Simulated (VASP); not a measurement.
PaFe: results and run times by method

The system is a crystal of composition PaFe. A run at the r²SCAN level (2 atoms, 10×10×10 k mesh) took 6.4 min in VASP, with 1 MPI rank on an Intel Xeon.

Cell: 2 atoms, space group Pm-3m, edges of 3.316 Å, angles of 90°, 18.23 Å³ per atom. Single points with populations, computed with VASP 6.6.1. Settings: a 10×10×10 k mesh; spin-polarised. Hardware for each run: 1 MPI rank on an Intel Xeon.

Method  Basis                 Gap (eV)  Pressure (GPa)  Net moment (μB)  Wall time  Notes
LDA     PAW (Fe, Pa), 600 eV  none      −11.6           0.00             98 s       also fields on a grid
PBEsol  PAW (Fe, Pa), 600 eV  none      −7.8            0.00             1.9 min    also fields on a grid
r²SCAN  PAW (Fe, Pa), 800 eV  none      2.8             0.38             6.4 min

No ratio to LDA is drawn for r²SCAN, since the runs differ in settings. The time of r²SCAN includes a first step with PBE, which took 1.8 min.

Each step of the r²SCAN run was launched with:
    mpirun -np 1 vasp_std > vasp.out

Times are wall-clock times, each measured once on a shared host, where other jobs can slow it. Results belong to these settings; their convergence is not shown here.
